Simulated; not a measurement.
# C3H6BFOSi: results and run times by method

C3H6BFOSi (SMILES FB1COC1=C[SiH3]) has 13 atoms, and is taken here as neutral and with spin multiplicity 1. A geometry optimisation at the PBE0-D4/6-31G* level (121 basis functions) took 45 s, on 2 threads of an Arm Neoverse V1. Every run below took under a minute.

Neighbour distances at the start include: Si–C 1.87 Å, B–F 1.39 Å, C–O 1.49 Å, C–C 1.31 Å. Geometry optimisations, run with an electronic-structure code.
- HF (STO-3G, 45 functions): 26 s on 1 thread of an AMD EPYC 7R43 (Zen 3); energy −597.59399 hartree, dipole 1.38 D
- PBE0-D4 (6-31G*, 121 functions): 45 s on 2 threads of an Arm Neoverse V1; energy −606.84868 hartree, dipole 1.83 D

No cost ratio is given, since the runs differ in hardware and settings.

The PBE0-D4/6-31G* run was launched with `dft run input.yaml --threads 2 --pin off --max-ram 3072MiB --backend cpu --events-out ev --progress --plain --runs-dir out`.

Times are wall-clock times, each measured once on a host shared with other jobs, which makes it rough. The program was a development build of December 2026, and later builds may differ in speed. Unless noted, its times include a search for a lower state from other starts. The results hold for the settings shown, and need not be converged.
